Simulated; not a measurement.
# What PBE and PBE0 cost for Ga2H6O2

Ga2H6O2 has 10 atoms, and is taken here with a charge of +1 and with spin multiplicity 2. A run at the PBE0/def2-TZVPD level (242 basis functions) finished in 59 s, on 2 threads of an Arm Neoverse V1. Every run below took under a minute.

Neighbour distances: Ga–Ga 2.98 Å, Ga–O 1.96 Å, Ga–H 1.57 Å, O–H 0.96 Å. Single point, run with an electronic-structure code. Settings: def2-TZVPD (242 functions); unrestricted. PBE0 took 59 s on 2 threads of an Arm Neoverse V1. Result: energy −4002.88939 hartree.

Another geometry was used too. Neighbour distances: Ga–Ga 2.96 Å, Ga–O 1.96 Å, Ga–H 1.56 Å, O–H 0.96 Å. Single point with forces, computed with an electronic-structure code. Settings: cc-pVDZ (112 functions); restricted open-shell. PBE took 9.5 s on 4 threads of an Arm Neoverse V2. Result: energy −4002.68656 hartree.

The PBE0/def2-TZVPD run was launched with `dft run input.yaml --threads 2 --pin off --max-ram 5220MiB --events-out events.jsonl --progress --plain --runs-dir runs`.

Times are wall-clock times, each measured once on a host shared with other jobs, which makes it rough. The times of the program are those of a development build of December 2026. Unless noted, its times include a search for a lower state from other starts. The results hold for the settings shown, and need not be converged.
